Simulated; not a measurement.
# Timings for CH4Al2S: PBE, CCSD(T) and more

CH4Al2S has 8 atoms, and is taken here as neutral and with spin multiplicity 1. A run at the CCSD(T)/def2-TZVPP level (213 basis functions) took 75 s, on 2 threads of an Arm Neoverse V1. Every run below took under five minutes.

Neighbour distances include: Al–S 2.41 to 2.49 Å, Al–Al 2.74 Å, Al–C 1.97 Å, S–H 1.35 Å. Single points, run with an electronic-structure code. Settings: def2-TZVPP (213 functions). Each run used 2 threads of an Arm Neoverse V1.

| Method | Energy (hartree) | Correlation energy (hartree) | HOMO–LUMO gap (eV) | Wall time | Notes |
| --- | --- | --- | --- | --- | --- |
| PBE-D4 | −923.11988 | – | – | 3.4 s |  |
| r²SCAN-D4 | −923.49976 | – | – | 7.0 s |  |
| B3LYP-D4 | −923.68655 | – | – | 4.4 s |  |
| PBE0-D4 | −923.19911 | – | 2.79 | 4.7 s |  |
| ωB97M-V | −923.53023 | – | – | 16 s |  |
| CCSD(T) | −922.17007 | −0.56966 | – | 75 s | 16 frozen orbitals |

At the same numerical settings on the same kind of machine, r²SCAN-D4 took about 2.1 times as long as PBE-D4, ωB97M-V about 4.8 times and CCSD(T) about 22 times.

The CCSD(T) run was launched with `dft run in.yaml --threads 2 --pin off --events-out ev --progress --plain --max-ram 4352MiB`.

Times are wall-clock times, each measured once on a shared host, where other jobs can slow it. The times of the program are those of a development build of December 2026. Unless noted, its times include a search for a lower state from other starts. Results belong to these settings; their convergence is not shown here.
